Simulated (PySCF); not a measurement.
# C2H10BN2P at 2 levels of theory: results, times and hardware

C2H10BN2P (SMILES CNB(P)NC) has 16 atoms, and is taken here as neutral and with spin multiplicity 1. An NMR calculation at the PBE0/pcSseg-1 level (159 basis functions) took 14 s in PySCF, on 1 thread of an Arm Neoverse V2.

Neighbour distances include: B–P 1.94 Å, C–N 1.44 to 1.45 Å, B–N 1.40 to 1.41 Å, P–H 1.39 Å. NMR calculations with field gradients, run with PySCF 2.14.0 (with in-house routines). Settings: density fitting. Hardware for each run: 1 thread of an Arm Neoverse V2.
- PBE0 (pcSseg-1, 159 functions): 14 s; mean C shielding 154.2 ppm, mean H shielding 29.36 ppm, HOMO–LUMO gap 7.41 eV
- ωB97X (def2-SVPD, 204 functions): 26 s; mean C shielding 167.5 ppm, mean H shielding 29.62 ppm, HOMO–LUMO gap 10.84 eV

No ratio is drawn from the two times, since the runs differ in settings.

Each time is the wall time of a single run on a host shared with other jobs, which makes it rough. The results hold for the settings shown, and need not be converged.
